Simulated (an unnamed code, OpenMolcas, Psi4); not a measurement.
# Timings for Ge2H6: PBE, CCSD(T) and more

Ge2H6 has 8 atoms, and is taken here with a charge of +1 and with spin multiplicity 2.

Neighbour distances: Ge–Ge 2.42 Å, Ge–H 1.54 Å. Single points, run with Psi4 1.11. Settings: unrestricted.

| Method | Basis | Energy (hartree) | Correlation energy (hartree) | Wall time | Hardware | Notes |
| --- | --- | --- | --- | --- | --- | --- |
| PBE | 6-31G* (76 functions) | −4156.00843 | – | 66 s | 1 thread, Intel Xeon at 2.5 GHz (Skylake/Cascade Lake) | also forces |
| r²SCAN | 6-31G* (76 functions) | −4156.61627 | – | 46 s | 1 thread, Intel Xeon 6975P-C (Granite Rapids) | also forces |
| HF | 3-21G (56 functions) | −4133.67813 | – | 4.2 s | 1 thread, Intel Xeon Platinum 8259CL (Cascade Lake) | also forces |
| BHLYP | 6-31G* (76 functions) | −4156.59832 | – | 16 s | 1 thread, Intel Xeon 6975P-C (Granite Rapids) |  |
| M06-2X | 6-31G* (76 functions) | −4156.61584 | – | 31 s | 1 thread, Intel Xeon 6975P-C (Granite Rapids) |  |
| ωB97M-V | 6-31G* (76 functions) | −4156.33737 | – | 6.7 min | 1 thread, Intel Xeon 6975P-C (Granite Rapids) |  |
| DSD-PBEP86 | 6-31G* (76 functions) | −4154.98339 | – | 28 s | 1 thread, Intel Xeon Platinum 8259CL (Cascade Lake) | 18 frozen orbitals; density fitting for correlation |
| CCSD(T) | 6-31G* (76 functions) | −4153.72321 | −0.53070 | 4.0 min | 1 thread, Intel Xeon at 2.5 GHz (Skylake/Cascade Lake) | 18 frozen orbitals |

No ratio to PBE/6-31G* is drawn for the higher levels, since the runs differ in hardware or settings.

Another geometry was used too. Neighbour distances: Ge–Ge 2.78 Å, Ge–H 1.52 Å. Single points, computed with the unnamed code. Settings: def2-TZVP (132 functions); unrestricted. Each one ran with 1 thread of an Intel Xeon 6975P-C (Granite Rapids).

| Method | Energy (hartree) | Correlation energy (hartree) | Notes |
| --- | --- | --- | --- |
| PBE | −4156.61508 | – |  |
| HF | −4153.91053 | – |  |
| ωB97M-V | −4156.99934 | – |  |
| MP2 | −4154.39163 | −0.48111 | 18 frozen orbitals |
| CCSD(T) | −4154.44003 | −0.52951 | 18 frozen orbitals |

No ratio to PBE is drawn for ωB97M-V, MP2 or CCSD(T), because of different settings or searches for a lower state. MP2 gives 91 % of the correlation energy of CCSD(T).

Neighbour distances: Ge–Ge 2.42 Å, Ge–H 1.54 Å. Single points, computed with OpenMolcas 26.06. Settings: 6-31G* (76 functions). Hardware for each run: 1 thread of an Arm Neoverse V1.

| Method | Energy (hartree) | Notes |
| --- | --- | --- |
| PBE | −4156.00842 | unrestricted |
| r²SCAN | −4156.61669 | unrestricted |
| HF | −4153.27205 | unrestricted |
| PBE0 | −4156.12024 | unrestricted |
| CCSD(T) | −4153.77587 | 18 frozen orbitals; restricted open-shell |

Another geometry was used too. Neighbour distances: Ge–Ge 2.34 Å, Ge–H 1.36 to 1.66 Å. The geometry need not be a minimum. Single point, computed with the unnamed code. Settings: 6-31G* (76 functions); unrestricted; no search from other starts. RPA@PBE (18 frozen orbitals) result: energy −4153.94562 hartree, correlation energy −0.77289 hartree.

The CCSD(T)/def2-TZVP run was launched with `dft run molecule.yaml --threads 1 --pin off --max-ram 3480MiB --events-out events.jsonl --progress --plain --runs-dir runs`.

Each time is the wall time of a single run on a shared host, where other jobs can slow it. The results hold for the settings shown, and need not be converged.
